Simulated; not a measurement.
# What r²SCAN and CCSD(T) cost for C4H6FN2O

C4H6FN2O (SMILES COc1c[nH+]c(F)[nH]1) has 14 atoms, and is taken here with a charge of +1 and with spin multiplicity 1. A run at the CCSD(T)/def2-SVP level (142 basis functions) finished in 34 s, on 4 threads of an Arm Neoverse V1.

Neighbour distances include: C–F 1.29 Å, C–O 1.31 to 1.44 Å, C–N 1.32 to 1.40 Å, C–C 1.37 Å. Single points, computed with an electronic-structure code. Hardware for each run: 4 threads of an Arm Neoverse V1.
- MP2 (def2-TZVPP, 332 functions; 8 frozen orbitals): 8.1 s; energy −439.60028 hartree, correlation energy −1.50461 hartree
- CCSD(T) (def2-SVP, 142 functions; 8 frozen orbitals): 34 s; energy −438.87555 hartree, correlation energy −1.29132 hartree

No cost ratio is given, since the runs differ in settings.

Another geometry was used too. Neighbour distances include: C–F 1.30 Å, C–O 1.31 to 1.43 Å, C–N 1.32 to 1.38 Å, C–C 1.37 Å. Single point, run with an electronic-structure code. Settings: def2-SVP (142 functions); no search from other starts. r²SCAN-D4 took 1.9 s on 4 threads of an Arm Neoverse V1. Result: energy −439.79209 hartree.

The CCSD(T)/def2-SVP run was launched with `dft run input.yaml --threads 4 --pin off --max-ram 7830MiB --events-out events.jsonl --progress --plain --runs-dir runs`.

Each time is the wall time of a single run on a host shared with other jobs, which makes it rough. The program was a development build of December 2026, and later builds may differ in speed. Unless noted, its times include a search for a lower state from other starts. The results hold for the settings shown, and need not be converged.
